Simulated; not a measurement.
How long does CCSD(T) take for WO?

WO has 2 atoms, and is taken here as neutral and with spin multiplicity 9, which need not be its ground state. A run at the CCSD(T)/def2-QZVPP level (138 basis functions) took 17 s, on one NVIDIA H100 GPU and 2 threads of an AMD EPYC 7R13 (Zen 3). Every run below took under a minute.

Neighbour distances: W–O 1.99 Å. Single points, run with an electronic-structure code. Settings: core potential.

Method    Basis                       Energy (hartree)  Correlation energy (hartree)  Dipole (D)  Wall time  Hardware                                            Notes
PBE       def2-SVP (46 functions)     −141.79908        –                             –           4.8 s      1 thread, Arm Neoverse V1                           unrestricted
r²SCAN    def2-SVP (46 functions)     −141.86276        –                             4.75        7.5 s      1 thread, Arm Neoverse V1                           unrestricted; also forces
HF        def2-SVP (46 functions)     −140.97863        –                             –           1.1 s      1 thread, Arm Neoverse V1                           unrestricted
B3LYP     def2-SVP (46 functions)     −141.86128        –                             –           2.1 s      1 thread, Arm Neoverse V1                           unrestricted
BHLYP     def2-SVP (46 functions)     −141.70107        –                             –           3.1 s      1 thread, Arm Neoverse V1                           unrestricted
HSE06     def2-SVP (46 functions)     −141.76780        –                             –           5.5 s      1 thread, Arm Neoverse V1                           unrestricted
B2PLYP    def2-SVP (46 functions)     −141.57783        –                             –           4.1 s      1 thread, Arm Neoverse V1                           5 frozen orbitals; unrestricted
MP2       def2-SVP (46 functions)     −141.26551        −0.29634                      –           2.4 s      1 thread, Arm Neoverse V1                           no frozen orbitals; restricted open-shell; also forces
RPA@PBE   def2-SVP (46 functions)     −141.28508        −0.32295                      –           9.0 s      1 thread, Arm Neoverse V1                           5 frozen orbitals; unrestricted
CCSD(T)   def2-SVP (46 functions)     −141.16496        −0.18633                      –           12 s       1 thread, Arm Neoverse V1                           5 frozen orbitals; unrestricted; also forces
CCSD(T)   def2-QZVPP (138 functions)  −141.37000        −0.27290                      –           17 s       1 × NVIDIA H100 + 2 threads, AMD EPYC 7R13 (Zen 3)  5 frozen orbitals; unrestricted
CCSDT(Q)  def2-SVP (46 functions)     −141.16545        −0.18681                      –           36 s       1 thread, Arm Neoverse V1                           5 frozen orbitals; unrestricted

No ratio to PBE/def2-SVP is drawn for the higher levels, because of different hardware or settings or searches for a lower state. CCSDT(Q)/def2-SVP lies 0.49 millihartree below CCSD(T)/def2-SVP.

The CCSD(T)/def2-QZVPP run was launched with:
    dft run in.yaml --threads 2 --pin off --events-out ev --progress --plain --max-ram 24576MiB --backend cuda --devices 0, --max-vram 18GiB

Times are wall-clock times, each measured once on a shared host, where other jobs can slow it. Other jobs may have used the GPU too. The times of the program are those of a development build of December 2026. Unless noted, its times include a search for a lower state from other starts. Results belong to these settings; their convergence is not shown here.
